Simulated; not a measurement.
# AlP2H at 12 levels of theory: results, times and hardware

AlP2H has 4 atoms, and is taken here as neutral and with spin multiplicity 3, which need not be its ground state. A run at the CCSDT(Q)/cc-pVDZ level (59 basis functions) needed 71 s, on 1 thread of an Arm Neoverse V2. Every run below took under five minutes.

Neighbour distances: P–P 2.13 Å, Al–P 2.26 Å, Al–H 1.57 Å. Single points, run with an electronic-structure code. Settings: cc-pVDZ (59 functions); unrestricted. Hardware for each run: 1 thread of an Arm Neoverse V2.

| Method | Energy (hartree) | Correlation energy (hartree) | Dipole (D) | Wall time | Notes |
| --- | --- | --- | --- | --- | --- |
| PBE | −925.23879 | – | – | 3.2 s |  |
| revPBE | −925.51170 | – | – | 3.3 s |  |
| r²SCAN | −925.61265 | – | 2.40 | 5.5 s | also forces |
| HF | −923.94114 | – | – | 1.6 s |  |
| B3LYP | −925.73769 | – | – | 2.6 s |  |
| PBE0 | −925.31886 | – | 2.40 | 3.1 s | also forces |
| ωB97M-V | −925.62821 | – | 2.41 | 13 s | also forces |
| B2PLYP | −925.30093 | – | – | 3.0 s | 15 frozen orbitals |
| MP2 | −924.20393 | −0.26278 | – | 6.0 s | 15 frozen orbitals; also forces |
| RPA@PBE | −924.38748 | −0.47366 | – | 5.5 s | 15 frozen orbitals |
| CCSD(T) | −924.25194 | −0.31080 | – | 12 s | 15 frozen orbitals; also forces |
| CCSDT(Q) | −924.25482 | −0.31367 | – | 71 s | 15 frozen orbitals |

No ratio to PBE is drawn for the higher levels, because of different settings or searches for a lower state. CCSDT(Q) lies 2.88 millihartree below CCSD(T).

The CCSDT(Q) run was launched with `dft run in.yaml --threads 1 --pin off --events-out ev --progress --plain --max-ram 2393MiB`.

Times are wall-clock times, each measured once on a host shared with other jobs, which makes it rough. The times of the program are those of a development build of December 2026. Unless noted, its times include a search for a lower state from other starts. The results hold for the settings shown, and need not be converged.
